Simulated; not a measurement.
# How long does CCSD(T) take for C5H7B?

C5H7B (SMILES CC1=CC=CB1) has 13 atoms, and is taken here as neutral and with spin multiplicity 1. A run at the CCSD(T)/def2-SVP level (119 basis functions) finished in 7.5 s, on 2 threads of an Intel Xeon 6975P-C (Granite Rapids). Every run below took under ten seconds.

Neighbour distances: C–C 1.35 to 1.51 Å, B–C 1.57 to 1.60 Å, C–H 1.09 to 1.10 Å, B–H 1.21 Å. Single points, run with an electronic-structure code. Each one ran with 2 threads of an Intel Xeon 6975P-C (Granite Rapids).

| Method | Basis | Energy (hartree) | Correlation energy (hartree) | Wall time | Notes |
| --- | --- | --- | --- | --- | --- |
| MP2 | def2-TZVPP (284 functions) | −219.01485 | −0.89227 | 6.9 s | 6 frozen orbitals |
| CCSD(T) | def2-SVP (119 functions) | −218.71215 | −0.82532 | 7.5 s | 6 frozen orbitals |

No cost ratio is given, since the runs differ in settings.

Another geometry was used too. Neighbour distances: C–C 1.34 to 1.49 Å, B–C 1.57 to 1.59 Å, C–H 1.08 to 1.09 Å, B–H 1.17 Å. Single point, run with an electronic-structure code. Settings: def2-SVP (119 functions); no search from other starts. r²SCAN-D4 took 1.0 s on 2 threads of an Intel Xeon 6975P-C (Granite Rapids). Result: energy −219.22602 hartree, HOMO–LUMO gap 1.79 eV.

The CCSD(T)/def2-SVP run was launched with `dft run input.yaml --threads 2 --pin off --max-ram 5220MiB --events-out events.jsonl --progress --plain --runs-dir runs`.

Times are wall-clock times, each measured once on a host shared with other jobs, which makes it rough. The times of the program are those of a development build of December 2026. Unless noted, its times include a search for a lower state from other starts. The results hold for the settings shown, and need not be converged.
